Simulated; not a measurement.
# The cost of calculations on C3H11BKN

C3H11BKN has 17 atoms, and is taken here as neutral and with spin multiplicity 1. A run at the r²SCAN-D4/def2-SVP level (149 basis functions) needed 3.6 s, on 2 threads of an Intel Xeon Platinum 8488C (Sapphire Rapids). Every run below took under ten seconds.

Neighbour distances include: K–N 2.51 Å, K–C 2.86 to 3.38 Å, K–B 2.56 Å, C–N 1.45 Å. Single points, computed with an electronic-structure code. Each run used 2 threads of an Intel Xeon Platinum 8488C (Sapphire Rapids).
- r²SCAN-D4 (def2-SVP, 149 functions; no search from other starts): 3.6 s; energy −800.11056 hartree
- HF (STO-3G, 49 functions): 0.40 s; energy −789.86108 hartree

No ratio is drawn from the two times, since the runs differ in settings.

The r²SCAN-D4/def2-SVP run was launched with `dft run input.yaml --threads 2 --pin off --max-ram 4350MiB --events-out events.jsonl --progress --plain --runs-dir runs`.

Each time is the wall time of a single run on a host shared with other jobs, which makes it rough. The program was a development build of December 2026, and later builds may differ in speed. Unless noted, its times include a search for a lower state from other starts. Results belong to these settings; their convergence is not shown here.
